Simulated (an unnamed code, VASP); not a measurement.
# How long does r²SCAN take for Cs2NaInBr6?

The system is a crystal of composition Cs2NaInBr6. A run at the r²SCAN level (10 atoms, 4×4×4 k mesh) took 69 s in the unnamed code, on 2 threads of an Arm Neoverse N1.

Cell: 10 atoms, space group Fm-3m, edges of 8.030 Å, angles of 60°, 36.62 Å³ per atom. Single point with forces, stress, Bader charges and fields on a grid, computed with the unnamed code. Settings: plane waves to 500 eV with PAW; a 4×4×4 k mesh; no spin polarisation. r²SCAN took 69 s on 2 threads of an Arm Neoverse N1. Result: gap 2.32 eV, pressure −1.0 GPa, largest force 0.120 eV/Å.

The cell is the same as above. Single point with forces and stress, run with VASP 6.6.1. Settings: plane waves to 500 eV with PAW (Br, Cs_sv, In_d, Na_pv); a 3×3×3 k mesh; no spin polarisation; LDA. Result: gap 1.55 eV, pressure −2.6 GPa, largest force 0.221 eV/Å.

The r²SCAN run was launched with `dft run input.yaml --threads 2 --pin off --max-ram 4096MiB --backend cpu --events-out ev --progress --plain --runs-dir out`.

Times are wall-clock times, each measured once on a shared host, where other jobs can slow it. The unnamed code was a development build of December 2026, and later builds may differ in speed. Gaps are read on the k mesh, which can miss the band edges. Results belong to these settings; their convergence is not shown here.
